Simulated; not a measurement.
# How long does CCSD(T) take for C2H6AlFO?

C2H6AlFO (SMILES C[O][Al]([CH3])[F]) has 11 atoms, and is taken here as neutral and with spin multiplicity 1. A run at the CCSD(T)/def2-TZVPP level (250 basis functions) finished in 1.8 min, on 4 threads of an Arm Neoverse V2. Every run below took under five minutes.

Neighbour distances include: Al–F 1.65 Å, Al–O 1.68 Å, Al–C 1.93 Å, C–O 1.40 Å. Single points, run with an electronic-structure code. Each one ran with 4 threads of an Arm Neoverse V2.

| Method | Basis | Energy (hartree) | Correlation energy (hartree) | HOMO–LUMO gap (eV) | Dipole (D) | Wall time | Notes |
| --- | --- | --- | --- | --- | --- | --- | --- |
| LDA | def2-TZVPP (250 functions) | −494.58279 | – | 5.65 | – | 0.90 s |  |
| BLYP-D4 | def2-TZVPP (250 functions) | −497.52602 | – | 5.65 | – | 1.4 s |  |
| B97M-V | def2-TZVPP (250 functions) | −497.45512 | – | 6.23 | – | 6.5 s |  |
| r²SCAN-D4 | def2-TZVPP (250 functions) | −497.41912 | – | 6.53 | 1.00 | 3.4 s | also forces |
| CAM-B3LYP-D4 | def2-TZVPP (250 functions) | −497.49576 | – | 10.37 | – | 2.2 s |  |
| HSE06-D4 | def2-TZVPP (250 functions) | −497.16572 | – | 7.30 | – | 2.1 s |  |
| PBE0-D4 | def2-TZVPP (250 functions) | −497.18466 | – | 8.07 | – | 1.9 s |  |
| PBE-QIDH | def2-TZVPP (250 functions) | −497.06305 | – | – | – | 3.7 s | 9 frozen orbitals |
| MP2 | def2-QZVPP (478 functions) | −496.71426 | −0.98889 | – | – | 14 s | 9 frozen orbitals |
| RPA@PBE | def2-TZVPP (250 functions) | −497.11423 | −1.46562 | – | – | 3.9 s | 9 frozen orbitals |
| CCSD(T) | def2-TZVPP (250 functions) | −496.68534 | −0.98002 | – | – | 1.8 min | 9 frozen orbitals |

With matching settings and hardware, PBE-QIDH/def2-TZVPP took about 2.6 times as long as BLYP-D4/def2-TZVPP, RPA@PBE/def2-TZVPP about 2.8 times and CCSD(T)/def2-TZVPP about 78 times. No ratio to BLYP-D4/def2-TZVPP is drawn for r²SCAN-D4/def2-TZVPP or MP2/def2-QZVPP, since the runs differ in settings.

The CCSD(T)/def2-TZVPP run was launched with `dft run in.yaml --threads 4 --pin off --events-out ev --progress --plain --max-ram 10444MiB`.

Times are wall-clock times, each measured once on a host shared with other jobs, which makes it rough. The times of the program are those of a development build of December 2026. Unless noted, its times include a search for a lower state from other starts. The results hold for the settings shown, and need not be converged.
